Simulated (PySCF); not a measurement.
# What BLYP and PBE0 cost for C3H11ClOSi2

C3H11ClOSi2 (SMILES CO[SiH2]C[SiH2]CCl) has 18 atoms, and is taken here as neutral and with spin multiplicity 1. A TDDFT calculation at the PBE0/def2-SVPD level (246 basis functions) finished in 38 s in PySCF, on 1 thread of an AMD EPYC 7R13 (Zen 3). Every run below took under a minute.

Neighbour distances include: C–Cl 1.78 Å, Si–O 1.62 Å, Si–C 1.89 to 1.91 Å, C–O 1.39 Å. TDDFT calculations with polarisability, computed with PySCF 2.14.0 (with in-house routines). Settings: def2-SVPD (246 functions); density fitting. Hardware for each run: 1 thread of an AMD EPYC 7R13 (Zen 3).

| Method | Lowest singlet excitation (eV) | HOMO–LUMO gap (eV) | Wall time | Notes |
| --- | --- | --- | --- | --- |
| BLYP | 5.83 | 5.73 | 44 s | 6 singlets and 5 triplets; Tamm–Dancoff |
| PBE0 | 6.65 | 7.90 | 38 s | 6 singlets and 2 triplets |

No ratio is drawn from the two times, since the runs differ in settings.

Each time is the wall time of a single run on a shared host, where other jobs can slow it. The results hold for the settings shown, and need not be converged.
